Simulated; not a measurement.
# Timings for RuZn14O16: PBE, HSE06 and more

The system is a supercell of composition RuZn14O16 with a charge of +1 per cell. A run at the HSE06 level (31 atoms, 1×1×1 shifted k mesh) needed 1.8 min, on 8 threads of an Intel Xeon Platinum 8488C (Sapphire Rapids), building on an earlier run. Every run below took under five minutes.

Cell: 31 atoms, edges of 6.560, 6.560 and 10.588 Å, angles of 90°, 90° and 120°, 12.73 Å³ per atom. Single points with forces, run with an electronic-structure code. Settings: a 1×1×1 shifted k mesh; spin-polarised; total moment held. Each one ran with 8 threads of an Intel Xeon Platinum 8488C (Sapphire Rapids).

| Method | Basis | Gap (eV) | Largest force (eV/Å) | Net moment (μB) | Wall time | Notes |
| --- | --- | --- | --- | --- | --- | --- |
| PBE | PAW (an earlier set), 550 eV | 0.61 | 0.013 | 1.00 | 10 s |  |
| r²SCAN | PAW (an earlier set), 500 eV | 0.87 | 0.449 | 1.00 | 20 s |  |
| HSE06 | PAW (an earlier set), 420 eV | 1.86 | 1.542 | 1.00 | 1.8 min | started from an earlier run; also populations, field gradients and analysis of states |

No ratio to PBE is drawn for r²SCAN or HSE06, since the runs differ in settings. At one k point in this cell, the results of HSE06 may be off.

The HSE06 run was launched with `dft run input.yaml --threads 8 --pin off --max-ram 19783MiB --backend cpu --events-out ev --progress --plain --runs-dir out`.

Times are wall-clock times, each measured once on a host shared with other jobs, which makes it rough. The program was a development build of December 2026, and later builds may differ in speed. With spin, its times can include a search for a lower state. Gaps lie between the cell's highest filled and lowest empty level on the k mesh. The 1×1×1 mesh is coarse, and a denser one would cost more. The results hold for the settings shown, and need not be converged.
